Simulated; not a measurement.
# How long does CCSD(T) take for C2H11GaSi2?

C2H11GaSi2 (SMILES [CH3][GaH][CH]([SiH3])[SiH3]) has 16 atoms, and is taken here as neutral and with spin multiplicity 1. A run at the CCSD(T)/def2-SVP level (151 basis functions) finished in 47 s, on 2 threads of an Arm Neoverse V2.

Neighbour distances include: Ga–C 1.96 to 1.98 Å, Si–C 1.88 Å, Ga–H 1.57 Å, Si–H 1.50 Å. Single points, computed with an electronic-structure code. Each one ran with 2 threads of an Arm Neoverse V2.
- MP2 (def2-TZVPP, 348 functions; 21 frozen orbitals): 17 s; energy −2584.15446 hartree, correlation energy −0.85022 hartree
- CCSD(T) (def2-SVP, 151 functions; 21 frozen orbitals): 47 s; energy −2583.56867 hartree, correlation energy −0.80551 hartree

No cost ratio is given, since the runs differ in settings.

Another geometry was used too. Neighbour distances include: Ga–C 2.04 Å, Si–C 1.89 to 1.90 Å, Ga–H 1.61 Å, Si–H 1.47 Å. Single point, computed with an electronic-structure code. Settings: def2-SVP (151 functions); no search from other starts. r²SCAN-D4 took 4.5 s on 2 threads of an Arm Neoverse V2. Result: energy −2586.05480 hartree, HOMO–LUMO gap 4.77 eV.

The CCSD(T)/def2-SVP run was launched with `dft run input.yaml --threads 2 --pin off --max-ram 5220MiB --events-out events.jsonl --progress --plain --runs-dir runs`.

Times are wall-clock times, each measured once on a shared host, where other jobs can slow it. The program was a development build of December 2026, and later builds may differ in speed. Unless noted, its times include a search for a lower state from other starts. The results hold for the settings shown, and need not be converged.
